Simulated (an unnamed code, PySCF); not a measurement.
# C4H7FSe: results and run times by method

C4H7FSe (SMILES CC(=[Se])CCF) has 13 atoms, and is taken here as neutral and with spin multiplicity 1. A TDDFT calculation at the PBE0/def2-SVPD level (200 basis functions) took 25 s in PySCF, on 1 thread of an AMD EPYC 7R13 (Zen 3).

Neighbour distances: C–Se 1.77 Å, C–F 1.37 Å, C–C 1.48 to 1.53 Å, C–H 1.09 Å. TDDFT calculations with polarisability, run with PySCF 2.14.0 (with in-house routines). Settings: def2-SVPD (200 functions); density fitting. Each run used 1 thread of an AMD EPYC 7R13 (Zen 3).
- revPBE (1 singlet; Tamm–Dancoff): 25 s; lowest singlet excitation 2.05 eV, HOMO–LUMO gap 1.84 eV
- PBE0 (6 singlets and 2 triplets; also fields on a grid): 25 s; lowest singlet excitation 2.18 eV, HOMO–LUMO gap 3.80 eV

No ratio is drawn from the two times, since the runs differ in settings.

Neighbour distances: C–Se 1.77 Å, C–F 1.37 Å, C–C 1.48 to 1.53 Å, C–H 1.09 Å. Single point, run with the unnamed code. Settings: def2-SVP (137 functions); no search from other starts. r²SCAN-D4 result: energy −2657.37927 hartree.

The r²SCAN-D4/def2-SVP run was launched with `dft run input.yaml --threads 4 --pin off --max-ram 7830MiB --events-out events.jsonl --progress --plain --runs-dir runs`.

Times are wall-clock times, each measured once on a shared host, where other jobs can slow it. The results hold for the settings shown, and need not be converged.
